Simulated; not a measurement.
How long does full CI take for GeSi?

GeSi has 2 atoms, and is taken here with a charge of +1 and with spin multiplicity 2. A run at the full CI/6-31G level (42 basis functions) finished in 2.1 min, on 1 thread of an Intel Xeon 6975P-C (Granite Rapids). Every run below took under five minutes.

Neighbour distances: Ge–Si 2.35 Å. Single points, run with an electronic-structure code. Settings: 6-31G (42 functions). Each run used 1 thread of an Intel Xeon 6975P-C (Granite Rapids).

Method   Energy (hartree)  Correlation energy (hartree)  Wall time  Notes
PBE      −2365.26049       –                             6.5 s      unrestricted
r²SCAN   −2365.66733       –                             16 s       unrestricted; also forces
HF       −2363.58292       –                             2.7 s      unrestricted
B3LYP    −2365.78759       –                             8.0 s      unrestricted
r²SCANh  −2365.66050       –                             18 s       unrestricted
ωB97X-V  −2365.46164       –                             16 s       unrestricted
B2PLYP   −2365.17273       –                             5.5 s      19 frozen orbitals; unrestricted
MP2      −2363.61928       −0.05994                      6.0 s      19 frozen orbitals; restricted open-shell
RPA@PBE  −2363.71169       −0.15006                      9.5 s      19 frozen orbitals; unrestricted
full CI  −2363.65601       –                             2.1 min    19 frozen orbitals; restricted open-shell

No ratio to PBE is drawn for the higher levels, because of different settings or searches for a lower state. ⟨S²⟩ of the unrestricted determinant reaches 1.80, against 0.75 for a pure spin state.

The full CI run was launched with:
    dft run in.yaml --threads 1 --pin off --events-out ev --progress --plain --max-ram 2176MiB

Each time is the wall time of a single run on a host shared with other jobs, which makes it rough. The program was a development build of December 2026, and later builds may differ in speed. Unless noted, its times include a search for a lower state from other starts. The results hold for the settings shown, and need not be converged.
